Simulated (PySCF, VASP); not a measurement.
How long does G₀W₀@PBE0 take for NaLi?

The system is NaLi in a periodic box. A run at the G₀W₀@PBE0 level (2 atoms, 1×1×1 k mesh) needed 4.2 s in PySCF, on 2 threads of an Intel Xeon at 2.7 GHz, building on an earlier run.

Cell: 2 atoms, edges of 9.000, 9.000 and 12.000 Å, angles of 90°. Single points, computed with PySCF 2.14.0. Settings: Gaussian basis def2-svp (all-electron); a 1×1×1 k mesh; no spin polarisation; integrals read from an earlier run. Each one ran with 2 threads of an Intel Xeon at 2.7 GHz.

Method     Gap (eV)  Correlation energy (eV/atom)  Wall time  Notes
RPA@PBE    –         −0.730                        6.2 s      1 frozen band; time includes a second solve with a finite-size correction
G₀W₀@PBE0  4.67      –                             4.2 s      1 frozen band

No cost ratio is given, because of a start from an earlier run. The 4.67 eV of G₀W₀@PBE0 is a quasiparticle gap; its starting point has 2.57 eV.

The starting cell is the same as above. Relaxation of the atoms, run with VASP 6.6.1. Settings: plane waves to 800 eV with PAW (Li_sv, Na_pv); a 1×1×1 k mesh; no spin polarisation. LDA result: gap 1.42 eV.

The G₀W₀@PBE0 run was launched with:
    OMP_NUM_THREADS=2 python -u run.py > log

Times are wall-clock times, each measured once on a host shared with other jobs, which makes it rough. Gaps lie between the cell's highest filled and lowest empty level on the k mesh. The results hold for the settings shown, and need not be converged.
